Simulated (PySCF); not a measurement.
# Timings for C3H7FOSi: PBE, B3LYP and more

C3H7FOSi (SMILES O=C([SiH3])CCF) has 13 atoms, and is taken here as neutral and with spin multiplicity 1. An NMR calculation at the B3LYP/pcSseg-1 level (144 basis functions) finished in 22 s in PySCF, on 1 thread of an Arm Neoverse V1. Every run below took under a minute.

Neighbour distances include: Si–C 1.95 Å, C–F 1.38 Å, C–O 1.21 Å, C–C 1.52 Å. NMR calculations, computed with PySCF 2.14.0 (with in-house routines). Settings: pcSseg-1 (144 functions); density fitting. Each run used 1 thread of an Arm Neoverse V1.

| Method | Mean C shielding (ppm) | Mean H shielding (ppm) | HOMO–LUMO gap (eV) | Wall time |
| --- | --- | --- | --- | --- |
| B97-D | 53.8 | 27.61 | 3.16 | 23 s |
| PBE | 51.0 | 27.31 | 3.04 | 21 s |
| B3LYP | 50.3 | 27.62 | 5.16 | 22 s |
| PBE0 | 56.9 | 27.46 | 5.62 | 24 s |
| ωB97X-D | 56.7 | 27.61 | 9.37 | 25 s |

At the same numerical settings on the same kind of machine, PBE0 took about as long as B97-D.

Each time is the wall time of a single run on a host shared with other jobs, which makes it rough. Results belong to these settings; their convergence is not shown here.
